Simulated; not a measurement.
# What PBE and HSE06 cost for Hf4Si3O16

The system is a supercell of composition Hf4Si3O16 with a charge of −1 per cell. A run at the HSE06 level (23 atoms, 1×1×1 shifted k mesh) needed 37 s, on 8 threads of an Intel Xeon 6975P-C (Granite Rapids), building on an earlier run. Every run below took under a minute.

Cell: 23 atoms, edges of 6.647, 6.647 and 6.015 Å, angles of 90°, 11.55 Å³ per atom. Single points with forces, computed with an electronic-structure code. Settings: a 1×1×1 shifted k mesh; spin-polarised; total moment held. Hardware for each run: 8 threads of an Intel Xeon 6975P-C (Granite Rapids).
- PBE (plane waves to 550 eV with PAW (an earlier set)): 3.2 s; gap 0.42 eV, largest force 0.024 eV/Å, net moment 1.00 μB
- r²SCAN (plane waves to 500 eV with PAW (an earlier set)): 5.5 s; gap 0.83 eV, largest force 0.507 eV/Å, net moment 1.00 μB
- HSE06 (plane waves to 420 eV with PAW (an earlier set); started from an earlier run; also populations, field gradients and analysis of states): 37 s; gap 1.52 eV, largest force 0.917 eV/Å, net moment 1.00 μB

No ratio to PBE is drawn for r²SCAN or HSE06, since the runs differ in settings. At one k point in this cell, the results of HSE06 may be off.

The HSE06 run was launched with `dft run input.yaml --threads 8 --pin off --max-ram 18841MiB --backend cpu --events-out ev --progress --plain --runs-dir out`.

Times are wall-clock times, each measured once on a shared host, where other jobs can slow it. The times of the program are those of a development build of December 2026. With spin, its times can include a search for a lower state. Gaps lie between the cell's highest filled and lowest empty level on the k mesh. The 1×1×1 mesh is coarse, and a denser one would cost more. The results hold for the settings shown, and need not be converged.
